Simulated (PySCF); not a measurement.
# C4H7FO3S at 2 levels of theory: results, times and hardware

C4H7FO3S (SMILES CC1(F)CCS(=O)(=O)O1) has 16 atoms, and is taken here as neutral and with spin multiplicity 1. An NMR calculation at the PBE0/pcSseg-1 level (195 basis functions) needed 31 s in PySCF, on 1 thread of an Arm Neoverse V1.

Neighbour distances include: S–O 1.42 to 1.64 Å, C–S 1.82 Å, C–F 1.40 Å, C–O 1.38 Å. NMR calculations, computed with PySCF 2.14.0 (with in-house routines). Settings: density fitting.

| Method | Basis | Mean C shielding (ppm) | Mean H shielding (ppm) | HOMO–LUMO gap (eV) | Wall time | Hardware | Notes |
| --- | --- | --- | --- | --- | --- | --- | --- |
| OPBE | pcseg-1 (165 functions) | 135.9 | 29.51 | 7.23 | 29 s | 1 thread, Arm Neoverse V2 |  |
| PBE0 | pcSseg-1 (195 functions) | 128.4 | 29.40 | 9.67 | 31 s | 1 thread, Arm Neoverse V1 | also field gradients |

No cost ratio is given, since the runs differ in hardware and settings.

Times are wall-clock times, each measured once on a host shared with other jobs, which makes it rough. Results belong to these settings; their convergence is not shown here.
